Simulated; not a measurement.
# What LDA and B3LYP cost for C3S2

C3S2 (SMILES S=C=C=C=S) has 5 atoms, and is taken here as neutral and with spin multiplicity 1. A geometry optimisation at the B3LYP-D4/def2-TZVPP level (177 basis functions) took 26 s, on 4 threads of an Intel Xeon at 2.5 GHz (Skylake/Cascade Lake). Every run below took under a minute.

Neighbour distances at the start: C–S 1.57 Å, C–C 1.29 Å. Geometry optimisations, run with an electronic-structure code.
- LDA (def2-SVP, 78 functions): 3.0 s on 2 threads of an Arm Neoverse V2; energy −906.54190 hartree
- r²SCAN-D4 (def2-TZVPP, 177 functions): 25 s on 4 threads of an Intel Xeon at 2.5 GHz (Skylake/Cascade Lake); energy −910.59960 hartree
- HF (6-31G*, 83 functions): 4.0 s on 2 threads of an Arm Neoverse V2; energy −908.54038 hartree
- B3LYP-D4 (def2-TZVPP, 177 functions): 26 s on 4 threads of an Intel Xeon at 2.5 GHz (Skylake/Cascade Lake); energy −910.75329 hartree
- PBE0-D4 (def2-TZVPP, 177 functions): 24 s on 4 threads of an Intel Xeon at 2.5 GHz (Skylake/Cascade Lake); energy −910.29213 hartree

No ratio to LDA/def2-SVP is drawn for r²SCAN-D4/def2-TZVPP, B3LYP-D4/def2-TZVPP or PBE0-D4/def2-TZVPP, since the runs differ in hardware and settings.

The B3LYP-D4/def2-TZVPP run was launched with `dft run input.yaml --threads 4 --pin off --max-ram 10240MiB --backend cpu --events-out ev --progress --plain --runs-dir out`.

Each time is the wall time of a single run on a shared host, where other jobs can slow it. The program was a development build of December 2026, and later builds may differ in speed. Unless noted, its times include a search for a lower state from other starts. The results hold for the settings shown, and need not be converged.
